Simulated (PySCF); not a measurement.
# C7H6 at 3 levels of theory: results, times and hardware

C7H6 (SMILES c1ccc2c(c1)C2) has 13 atoms, and is taken here as neutral and with spin multiplicity 1. An NMR calculation at the PBE0/pcSseg-1 level (149 basis functions) took 26 s in PySCF, on 1 thread of an Arm Neoverse N1. Every run below took under a minute.

Neighbour distances: C–C 1.36 to 1.49 Å, C–H 1.08 Å. NMR calculations, run with PySCF 2.14.0 (with in-house routines). Settings: density fitting. Each run used 1 thread of an Arm Neoverse N1.
- LDA (pcSseg-1, 149 functions): 25 s; mean C shielding 67.1 ppm, mean H shielding 25.18 ppm, HOMO–LUMO gap 4.60 eV
- PBE0 (pcSseg-1, 149 functions; also field gradients): 26 s; mean C shielding 73.4 ppm, mean H shielding 25.59 ppm, HOMO–LUMO gap 6.52 eV
- WP04 (3-21G, 75 functions; also field gradients): 5.9 s; mean C shielding 103.4 ppm, mean H shielding 27.64 ppm, HOMO–LUMO gap 5.85 eV

No ratio to LDA/pcSseg-1 is drawn for PBE0/pcSseg-1 or WP04/3-21G, since the runs differ in settings.

Times are wall-clock times, each measured once on a shared host, where other jobs can slow it. Results belong to these settings; their convergence is not shown here.
